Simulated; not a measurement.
What HF and r²SCAN cost for C5H9BO

C5H9BO (SMILES BC1COC1C=C) has 16 atoms, and is taken here as neutral and with spin multiplicity 1. A run at the r²SCAN-D4/def2-SVP level (143 basis functions) needed 4.8 s, on 2 threads of an Intel Xeon at 2.5 GHz (Skylake/Cascade Lake). Every run below took under ten seconds.

Neighbour distances include: C–O 1.43 Å, C–C 1.32 to 1.56 Å, B–C 1.56 Å, C–H 1.08 to 1.10 Å. Single points, run with an electronic-structure code. Each one ran with 2 threads of an Intel Xeon at 2.5 GHz (Skylake/Cascade Lake).

Method     Basis                     Energy (hartree)  HOMO–LUMO gap (eV)  Wall time  Notes
r²SCAN-D4  def2-SVP (143 functions)  −295.52243        3.72                4.8 s      no search from other starts
HF         STO-3G (44 functions)     −290.40986        –                   0.71 s

No ratio is drawn from the two times, since the runs differ in settings.

The r²SCAN-D4/def2-SVP run was launched with:
    dft run input.yaml --threads 2 --pin off --max-ram 5220MiB --events-out events.jsonl --progress --plain --runs-dir runs

Times are wall-clock times, each measured once on a host shared with other jobs, which makes it rough. The times of the program are those of a development build of December 2026. Unless noted, its times include a search for a lower state from other starts. The results hold for the settings shown, and need not be converged.
